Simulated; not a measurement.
# The cost of calculations on BGeH5O

BGeH5O has 8 atoms, and is taken here as neutral and with spin multiplicity 1. A run at the CCSD(T)/def2-TZVPP level (180 basis functions) finished in 66 s, on 2 threads of an Arm Neoverse V1. Every run below took under five minutes.

Neighbour distances: B–O 1.20 Å, Ge–H 1.53 to 1.54 Å, B–H 1.17 Å. No bond of normal length joins BHO and GeH4, which come within 3.18 Å. Single points, run with an electronic-structure code. Settings: def2-TZVPP (180 functions). Each one ran with 2 threads of an Arm Neoverse V1.

| Method | Energy (hartree) | Correlation energy (hartree) | HOMO–LUMO gap (eV) | Wall time | Notes |
| --- | --- | --- | --- | --- | --- |
| PBE-D4 | −2179.69187 | – | – | 1.8 s |  |
| r²SCAN-D4 | −2180.07072 | – | – | 3.9 s |  |
| B3LYP-D4 | −2180.20710 | – | – | 2.6 s |  |
| PBE0-D4 | −2179.75241 | – | 8.93 | 2.8 s |  |
| ωB97M-V | −2179.97304 | – | – | 9.0 s |  |
| CCSD(T) | −2178.54427 | −0.65604 | – | 66 s | 11 frozen orbitals |

At the same numerical settings on the same kind of machine, r²SCAN-D4 took about 2.2 times as long as PBE-D4, ωB97M-V about 5.1 times and CCSD(T) about 37 times.

The CCSD(T) run was launched with `dft run in.yaml --threads 2 --pin off --events-out ev --progress --plain --max-ram 4352MiB`.

Each time is the wall time of a single run on a host shared with other jobs, which makes it rough. The times of the program are those of a development build of December 2026. Unless noted, its times include a search for a lower state from other starts. Results belong to these settings; their convergence is not shown here.
